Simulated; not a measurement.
# The cost of calculations on C4H8FN

C4H8FN (SMILES NC1CCC1F) has 14 atoms, and is taken here as neutral and with spin multiplicity 1. A run at the CCSD(T)/def2-SVP level (124 basis functions) finished in 24 s, on 2 threads of an Intel Xeon Platinum 8488C (Sapphire Rapids). Every run below took under a minute.

Neighbour distances include: C–F 1.38 Å, C–N 1.45 Å, C–C 1.53 to 1.56 Å, N–H 1.02 Å. Single points, computed with an electronic-structure code. Hardware for each run: 2 threads of an Intel Xeon Platinum 8488C (Sapphire Rapids).
- MP2 (def2-TZVPP, 298 functions; 6 frozen orbitals): 12 s; energy −311.24100 hartree, correlation energy −1.13823 hartree
- CCSD(T) (def2-SVP, 124 functions; 6 frozen orbitals): 24 s; energy −310.73541 hartree, correlation energy −0.99256 hartree

No cost ratio is given, since the runs differ in settings.

Another geometry was used too. Neighbour distances include: C–F 1.37 Å, C–N 1.44 Å, C–C 1.53 to 1.54 Å, N–H 1.01 Å. Single point, run with an electronic-structure code. Settings: def2-SVP (124 functions); no search from other starts. r²SCAN-D4 took 2.6 s on 2 threads of an Intel Xeon Platinum 8488C (Sapphire Rapids). Result: energy −311.39536 hartree, HOMO–LUMO gap 6.88 eV.

The CCSD(T)/def2-SVP run was launched with `dft run input.yaml --threads 2 --pin off --max-ram 5220MiB --events-out events.jsonl --progress --plain --runs-dir runs`.

Each time is the wall time of a single run on a host shared with other jobs, which makes it rough. The program was a development build of December 2026, and later builds may differ in speed. Unless noted, its times include a search for a lower state from other starts. Results belong to these settings; their convergence is not shown here.
